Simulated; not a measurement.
Timings for Ba4HfO6: PBE and r²SCAN

The system is a periodic cell of composition Ba4HfO6. A run at the r²SCAN level (22 atoms, 3×3×3 k mesh) finished in 71 s, on 1 thread of an Arm Neoverse V2.

Cell: 22 atoms, space group R-3c, edges of 7.475 Å, angles of 89.5°, 18.98 Å³ per atom. Single points with forces, stress, populations and field gradients, run with an electronic-structure code. Settings: a 3×3×3 k mesh; no spin polarisation. Hardware for each run: 1 thread of an Arm Neoverse V2.

Method  Basis        Gap (eV)  Pressure (GPa)  Largest force (eV/Å)  Wall time  Notes
PBE     PAW, 420 eV  3.14      −1.2            0.119                 35 s
r²SCAN  PAW, 500 eV  3.46      −3.1            0.123                 71 s       also fields on a grid

No ratio is drawn from the two times, since the runs differ in settings.

The r²SCAN run was launched with:
    dft run input.yaml --threads 1 --pin off --max-ram 2560MiB --backend cpu --events-out ev --progress --plain --runs-dir out

Times are wall-clock times, each measured once on a shared host, where other jobs can slow it. The times of the program are those of a development build of December 2026. Gaps are read on the k mesh, which can miss the band edges. The results hold for the settings shown, and need not be converged.
